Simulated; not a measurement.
# Timings for C4H11BN2: r²SCAN, CCSD(T) and more

C4H11BN2 (SMILES CC1(C)CNBN1) has 18 atoms, and is taken here as neutral and with spin multiplicity 1. A run at the CCSD(T)/def2-SVP level (153 basis functions) needed 47 s, on 4 threads of an Arm Neoverse V1. Every run below took under a minute.

Neighbour distances include: C–N 1.45 to 1.47 Å, C–C 1.53 to 1.56 Å, B–N 1.42 Å, N–H 1.01 Å. Single points, run with an electronic-structure code. Hardware for each run: 4 threads of an Arm Neoverse V1.
- MP2 (def2-TZVPP, 371 functions; 7 frozen orbitals): 12 s; energy −292.85331 hartree, correlation energy −1.20987 hartree
- CCSD(T) (def2-SVP, 153 functions; 7 frozen orbitals): 47 s; energy −292.41806 hartree, correlation energy −1.09459 hartree

No cost ratio is given, since the runs differ in settings.

Another geometry was used too. Neighbour distances include: C–N 1.45 Å, C–C 1.53 to 1.55 Å, B–N 1.40 Å, N–H 1.00 Å. Single point, computed with an electronic-structure code. Settings: def2-SVP (153 functions); no search from other starts. r²SCAN-D4 took 2.5 s on 4 threads of an Arm Neoverse V1. Result: energy −293.08435 hartree.

The CCSD(T)/def2-SVP run was launched with `dft run input.yaml --threads 4 --pin off --max-ram 7830MiB --events-out events.jsonl --progress --plain --runs-dir runs`.

Each time is the wall time of a single run on a shared host, where other jobs can slow it. The program was a development build of December 2026, and later builds may differ in speed. Unless noted, its times include a search for a lower state from other starts. The results hold for the settings shown, and need not be converged.
